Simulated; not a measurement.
# The cost of calculations on Mo24HTe48

The system is a supercell of composition Mo24HTe48 with a charge of −1 per cell. A run at the HSE06 level (73 atoms, 1×1×1 shifted k mesh) finished in 36 s, on one NVIDIA H100 GPU and 4 threads of an AMD EPYC 7R13 (Zen 3), building on an earlier run.

Cell: 73 atoms, edges of 12.031, 12.031 and 13.773 Å, angles of 90°, 90° and 120°, 23.65 Å³ per atom. Single points with forces, computed with an electronic-structure code. Settings: no spin polarisation. Each one ran with one NVIDIA H100 GPU and 4 threads of an AMD EPYC 7R13 (Zen 3).
- PBE (plane waves to 420 eV with PAW (an earlier set); 2×2×2 shifted mesh; started from an earlier run; also populations and analysis of states): 17 s; gap 0.43 eV, largest force 0.075 eV/Å
- r²SCAN (plane waves to 500 eV with PAW (an earlier set); 2×2×2 shifted mesh): 9.5 s; gap 0.53 eV, largest force 0.277 eV/Å
- HSE06 (plane waves to 420 eV with PAW (an earlier set); 1×1×1 shifted mesh; started from an earlier run; also populations and analysis of states): 36 s; gap 0.95 eV, largest force 0.545 eV/Å

No ratio to PBE is drawn for r²SCAN or HSE06, since the runs differ in settings.

Each time is the wall time of a single run on a host shared with other jobs, which makes it rough. Other jobs may have used the GPU too. The program was a development build of December 2026, and later builds may differ in speed. Gaps lie between the cell's highest filled and lowest empty level on the k mesh. Results belong to these settings; their convergence is not shown here.
